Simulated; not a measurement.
# C3H11FSi3: results and run times by method

C3H11FSi3 (SMILES C=C(C)[SiH](F)[SiH2][SiH3]) has 18 atoms, and is taken here as neutral and with spin multiplicity 1. A run at the r²SCAN-D4/def2-SVP level (165 basis functions) finished in 2.9 s, on 4 threads of an Arm Neoverse V1. Every run below took under ten seconds.

Neighbour distances include: Si–Si 2.32 Å, Si–F 1.62 Å, Si–C 1.89 Å, C–C 1.33 to 1.50 Å. Single points, computed with an electronic-structure code. Each run used 4 threads of an Arm Neoverse V1.
- r²SCAN-D4 (def2-SVP, 165 functions; no search from other starts): 2.9 s; energy −1088.65052 hartree
- HF (STO-3G, 58 functions): 0.26 s; energy −1073.49086 hartree

No cost ratio is given, since the runs differ in settings.

The r²SCAN-D4/def2-SVP run was launched with `dft run input.yaml --threads 4 --pin off --max-ram 7830MiB --events-out events.jsonl --progress --plain --runs-dir runs`.

Times are wall-clock times, each measured once on a host shared with other jobs, which makes it rough. The times of the program are those of a development build of December 2026. Unless noted, its times include a search for a lower state from other starts. The results hold for the settings shown, and need not be converged.
